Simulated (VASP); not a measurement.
# Li6Hf3N: results and run times by method

The system is a crystal of composition Li6Hf3N. A run at the r²SCAN level (10 atoms, 4×4×4 k mesh) needed 12 min in VASP, with 1 MPI rank on an AMD EPYC (Zen 5).

Cell: 10 atoms, space group Fm-3m, edges of 5.941 Å, angles of 60°, 14.83 Å³ per atom. Single points with forces and stress, run with VASP 6.6.1. Settings: a 4×4×4 k mesh; no spin polarisation. Hardware for each run: 1 MPI rank on an AMD EPYC (Zen 5).

| Method | Basis | Gap (eV) | Pressure (GPa) | Largest force (eV/Å) | Wall time | Notes |
| --- | --- | --- | --- | --- | --- | --- |
| PBE | PAW (Hf_pv, Li_sv, N), 750 eV | none | 19.6 | 6.777 | 1.7 min |  |
| r²SCAN | PAW (Hf_pv, Li_sv, N), 830 eV | none | 20.3 | 7.173 | 12 min | also fields on a grid |

No cost ratio is given, since the runs differ in settings. The forces show that the atoms are well away from equilibrium. The time of r²SCAN includes a first step with PBE, which took 1.7 min.

Each step of the r²SCAN run was launched with `mpirun -np 1 vasp_std > vasp.out`.

Times are wall-clock times, each measured once on a host shared with other jobs, which makes it rough. The results hold for the settings shown, and need not be converged.
